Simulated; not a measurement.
# How long does CCSD(T) take for C2H6BCl?

C2H6BCl has 10 atoms, and is taken here with a charge of +1 and with spin multiplicity 2. A run at the CCSD(T)/def2-TZVPP level (219 basis functions) took 4.5 min, on 4 threads of an Arm Neoverse V1. Every run below took under five minutes.

Neighbour distances: B–Cl 1.77 Å, B–C 1.56 Å, C–H 1.09 to 1.10 Å. Single points, computed with an electronic-structure code. Settings: unrestricted. Each run used 4 threads of an Arm Neoverse V1.

| Method | Basis | Energy (hartree) | Correlation energy (hartree) | Wall time | Notes |
| --- | --- | --- | --- | --- | --- |
| PBE-D4 | def2-TZVPP (219 functions) | −564.26705 | – | 4.8 s |  |
| r²SCAN-D4 | def2-TZVPP (219 functions) | −564.50818 | – | 9.0 s |  |
| B3LYP-D4 | def2-TZVPP (219 functions) | −564.63493 | – | 4.9 s |  |
| PBE0-D4 | def2-TZVPP (219 functions) | −564.31559 | – | 4.9 s |  |
| ωB97M-V | def2-TZVPP (219 functions) | −564.50331 | – | 15 s |  |
| B2PLYP | def2-TZVPP (219 functions) | −564.35854 | – | 14 s | 8 frozen orbitals |
| MP2 | def2-QZVPP (421 functions) | −563.82400 | −0.65153 | 53 s | 8 frozen orbitals |
| CCSD(T) | def2-TZVPP (219 functions) | −563.85123 | −0.69652 | 4.5 min | 8 frozen orbitals |

No ratio to PBE-D4/def2-TZVPP is drawn for the higher levels, because of different settings or searches for a lower state.

The CCSD(T)/def2-TZVPP run was launched with `dft run in.yaml --threads 4 --pin off --events-out ev --progress --plain --max-ram 10444MiB`.

Each time is the wall time of a single run on a shared host, where other jobs can slow it. The program was a development build of December 2026, and later builds may differ in speed. Unless noted, its times include a search for a lower state from other starts. Results belong to these settings; their convergence is not shown here.
